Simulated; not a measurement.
# The cost of calculations on Nb3O5

Nb3O5 has 8 atoms, and is taken here with a charge of −1 and with spin multiplicity 3, which need not be its ground state. A run at the PBE0-D4/def2-TZVPD level (320 basis functions) finished in 23 s, on one NVIDIA H100 GPU and 2 threads of an AMD EPYC 7R13 (Zen 3). Every run below took under a minute.

Neighbour distances: Nb–Nb 2.75 to 3.05 Å, Nb–O 1.68 to 1.96 Å. Single points, computed with an electronic-structure code. Settings: def2-TZVPD (320 functions); unrestricted; no search from other starts; core potential. Each run used one NVIDIA H100 GPU and 2 threads of an AMD EPYC 7R13 (Zen 3).
- PBE-D4 (started from an earlier run): 15 s; energy −547.36683 hartree
- r²SCAN-D4 (started from an earlier run): 13 s; energy −547.56308 hartree
- PBE0-D4: 23 s; energy −547.18502 hartree

No ratio to PBE-D4 is drawn for r²SCAN-D4 or PBE0-D4, because of different settings or a start from an earlier run. The highest filled level lies above zero in at least one run, where the extra charge is then held only by the finite basis. ⟨S²⟩ of the unrestricted determinant reaches 2.21, against 2.00 for a pure spin state.

The PBE0-D4 run was launched with `dft run in.yaml --threads 2 --pin off --events-out ev --progress --plain --max-ram 32768MiB --backend cuda --devices 0, --max-vram 18GiB`.

Each time is the wall time of a single run on a host shared with other jobs, which makes it rough. Other jobs may have used the GPU too. The program was a development build of December 2026, and later builds may differ in speed. Results belong to these settings; their convergence is not shown here.
